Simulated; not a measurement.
The cost of calculations on Sr2Yb2Ge3

The system is a crystal of composition Sr2Yb2Ge3. A run at the r²SCAN level (7 atoms, 6×6×6 k mesh) took 3.9 min, on 1 thread of an AMD EPYC 9R45 (Zen 5). Every run below took under five minutes.

Cell: 7 atoms, space group Fmm2, edges of 6.538, 6.282 and 7.453 Å, angles of 56.1°, 52.9° and 71.1°, 28.93 Å³ per atom. Single points with forces, stress, bands on a path, DOS, Bader charges, populations and fields on a grid, computed with an electronic-structure code. Settings: a 6×6×6 k mesh; no spin polarisation. Each run used 1 thread of an AMD EPYC 9R45 (Zen 5).

Method  Basis        Gap (eV)  Pressure (GPa)  Largest force (eV/Å)  Wall time
PBE     PAW, 420 eV  none      0.0             0.010                 2.4 min
r²SCAN  PAW, 500 eV  none      −0.8            0.032                 3.9 min

No ratio is drawn from the two times, since the runs differ in settings.

The r²SCAN run was launched with:
    dft run input.yaml --threads 1 --pin off --max-ram 2560MiB --backend cpu --events-out ev --progress --plain --runs-dir out

Times are wall-clock times, each measured once on a shared host, where other jobs can slow it. The program was a development build of December 2026, and later builds may differ in speed. The results hold for the settings shown, and need not be converged.
